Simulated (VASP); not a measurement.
# CsSmBr3: results and run times by method

The system is a crystal of composition CsSmBr3. A run at the r²SCAN+U level (5 atoms, 3×3×3 k mesh) needed 7.1 min in VASP, with 1 MPI rank on an Intel Xeon Platinum 8488C (Sapphire Rapids).

Cell: 5 atoms, space group Pm-3m, edges of 6.189 Å, angles of 90°, 47.41 Å³ per atom. Single points with populations, computed with VASP 6.6.1. Settings: a 3×3×3 k mesh; spin-polarised. Each one ran with 1 MPI rank on an Intel Xeon Platinum 8488C (Sapphire Rapids).

| Method | Basis | Gap (eV) | Pressure (GPa) | Net moment (μB) | Wall time | Notes |
| --- | --- | --- | --- | --- | --- | --- |
| revPBE+U | PAW (Br, Cs_sv, Sm), 600 eV | none | −0.3 | 6.00 | 2.1 min | U = 4.6 eV on Sm; also fields on a grid |
| r²SCAN+U | PAW (Br, Cs_sv, Sm), 800 eV | none | −1.7 | 6.00 | 7.1 min | U = 4.6 eV on Sm |

No ratio is drawn from the two times, since the runs differ in settings. The time of r²SCAN+U includes a first step with PBE, which took 2.9 min.

Each step of the r²SCAN+U run was launched with `mpirun -np 1 vasp_std > vasp.out`.

Each time is the wall time of a single run on a shared host, where other jobs can slow it. Some runs may not have reached the lowest state. The results hold for the settings shown, and need not be converged.
